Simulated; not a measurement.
# How long does r²SCAN take for NiF3?

The system is a crystal of composition NiF3. A run at the r²SCAN level (4 atoms, 16×16×16 k mesh) took 5.5 min, on 1 thread of an Intel Xeon at 2.7 GHz.

Starting cell: 4 atoms, space group I4/mmm, edges of 6.157 Å, angles of 150.5°, 150.5° and 42.3°, 14.15 Å³ per atom. Relaxation of cell and atoms, run with an electronic-structure code. Further output: populations. Settings: plane waves to 420 eV with PAW; a 16×16×16 k mesh; spin-polarised. PBE took 29 min on 1 thread of an Intel Xeon at 2.7 GHz. Result: relaxed volume 14.76 Å³/atom, no gap, net moment 2.99 μB.

Another cell: 4 atoms, space group I4/mmm, edges of 6.404 Å, angles of 151.7°, 151.7° and 40.5°, 14.76 Å³ per atom. Single point with forces, stress and populations, computed with an electronic-structure code. Settings: plane waves to 500 eV with PAW; a 16×16×16 k mesh; spin-polarised. r²SCAN took 5.5 min on 1 thread of an Intel Xeon at 2.7 GHz. Result: no gap, pressure −3.1 GPa, largest force 0.270 eV/Å, net moment 3.00 μB.

The r²SCAN run was launched with `dft run input.yaml --threads 1 --pin off --max-ram 2560MiB --backend cpu --events-out ev --progress --plain --runs-dir out`.

Times are wall-clock times, each measured once on a shared host, where other jobs can slow it. The times of the program are those of a development build of December 2026. With spin, its times can include a search for a lower state. Some runs may not have reached the lowest state. The results hold for the settings shown, and need not be converged.
